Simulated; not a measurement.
# The cost of calculations on WSi17N24

The system is a supercell of composition WSi17N24. A run at the HSE06 level (42 atoms, 1×1×1 shifted k mesh) took 40 s, on 7 threads of an Arm Neoverse V2. Every run below took under a minute.

Starting cell: 42 atoms, edges of 7.625, 7.625 and 8.731 Å, angles of 90°, 90° and 120°, 10.47 Å³ per atom. Relaxation of the atoms, run with an electronic-structure code. Further output: populations. Settings: plane waves to 420 eV with PAW; a 1×1×1 shifted k mesh; no spin polarisation; symmetry off. PBEsol took 16 s on 7 threads of an Arm Neoverse V2. Result: gap 0.44 eV.

Cell: 42 atoms, edges of 7.625, 7.625 and 8.731 Å, angles of 90°, 90° and 120°, 10.47 Å³ per atom. Its atoms' positions may differ from those above. Single point with forces, populations and analysis of states, run with an electronic-structure code. Settings: plane waves to 420 eV with PAW; a 1×1×1 shifted k mesh; no spin polarisation; symmetry off. HSE06 took 40 s on 7 threads of an Arm Neoverse V2. Result: gap 1.78 eV, largest force 0.504 eV/Å.

The forces show that the atoms are well away from equilibrium.

The HSE06 run was launched with `dft run in.yaml --threads 7 --pin off --max-ram 13300MiB --runs-dir r --events-out ev --progress --plain`.

Each time is the wall time of a single run on a host shared with other jobs, which makes it rough. The program was a development build of December 2026, and later builds may differ in speed. Gaps lie between the cell's highest filled and lowest empty level on the k mesh. The 1×1×1 mesh is coarse, and a denser one would cost more. Results belong to these settings; their convergence is not shown here.
